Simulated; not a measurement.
# Si2NH3OF2: results and run times by method

Si2NH3OF2 (SMILES O=[Si](F)N[SiH2]F) has 9 atoms, and is taken here as neutral and with spin multiplicity 1. A run at the r²SCAN-D4/def2-SVP level (107 basis functions) finished in 1.9 s, on 2 threads of an Intel Xeon Platinum 8259CL (Cascade Lake). Every run below took under ten seconds.

Neighbour distances include: Si–F 1.60 to 1.61 Å, Si–O 1.50 Å, Si–N 1.69 to 1.74 Å, Si–H 1.45 Å. Single points, run with an electronic-structure code. Each run used 2 threads of an Intel Xeon Platinum 8259CL (Cascade Lake).
- r²SCAN-D4 (def2-SVP, 107 functions; no search from other starts): 1.9 s; energy −909.98335 hartree, HOMO–LUMO gap 6.06 eV
- HF (STO-3G, 41 functions): 0.46 s; energy −896.62455 hartree

No cost ratio is given, since the runs differ in settings.

The r²SCAN-D4/def2-SVP run was launched with `dft run input.yaml --threads 2 --pin off --max-ram 4350MiB --events-out events.jsonl --progress --plain --runs-dir runs`.

Each time is the wall time of a single run on a shared host, where other jobs can slow it. The program was a development build of December 2026, and later builds may differ in speed. Unless noted, its times include a search for a lower state from other starts. Results belong to these settings; their convergence is not shown here.
